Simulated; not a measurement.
# What HF and r²SCAN cost for C2H4FNaSi

C2H4FNaSi has 9 atoms, and is taken here as neutral and with spin multiplicity 1. A run at the r²SCAN-D4/def2-SVP level (95 basis functions) finished in 2.1 s, on 2 threads of an Intel Xeon at 2.7 GHz.

Neighbour distances include: Na–Si 3.34 Å, Si–F 1.66 Å, Si–C 1.85 Å, Na–C 2.35 Å. Single points, run with an electronic-structure code. Hardware for each run: 2 threads of an Intel Xeon at 2.7 GHz.

| Method | Basis | Energy (hartree) | Wall time | Notes |
| --- | --- | --- | --- | --- |
| r²SCAN-D4 | def2-SVP (95 functions) | −629.82139 | 2.1 s | no search from other starts |
| HF | STO-3G (37 functions) | −620.56380 | 0.31 s |  |

No ratio is drawn from the two times, since the runs differ in settings.

The r²SCAN-D4/def2-SVP run was launched with `dft run input.yaml --threads 2 --pin off --max-ram 4350MiB --events-out events.jsonl --progress --plain --runs-dir runs`.

Times are wall-clock times, each measured once on a host shared with other jobs, which makes it rough. The times of the program are those of a development build of December 2026. Unless noted, its times include a search for a lower state from other starts. The results hold for the settings shown, and need not be converged.
